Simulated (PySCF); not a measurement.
# C5H8ClO at 2 levels of theory: results, times and hardware

C5H8ClO (SMILES CC=C([O-])CCCl) has 15 atoms, and is taken here with a charge of −1 and with spin multiplicity 1. An NMR calculation at the PBE0/pcSseg-1 level (166 basis functions) needed 14 s in PySCF, on 1 thread of an Arm Neoverse V2.

Neighbour distances: C–Cl 1.83 Å, C–O 1.27 Å, C–C 1.38 to 1.54 Å, C–H 1.10 to 1.11 Å. NMR calculation, run with PySCF 2.14.0 (with in-house routines). Settings: pcSseg-1 (166 functions); density fitting. PBE0 took 14 s on 1 thread of an Arm Neoverse V2. Result: mean C shielding 111.6 ppm, mean H shielding 28.89 ppm, HOMO–LUMO gap 4.51 eV.

The geometry is the same as above. Single point, run with PySCF 2.14.0 (with in-house routines). Settings: ma-def2-SVP (170 functions); density fitting. ωB97X-D3(BJ) took 8.0 s on 1 thread of an Arm Neoverse V2. Result: energy −730.59645 hartree, HOMO–LUMO gap 7.33 eV.

Times are wall-clock times, each measured once on a host shared with other jobs, which makes it rough. The results hold for the settings shown, and need not be converged.
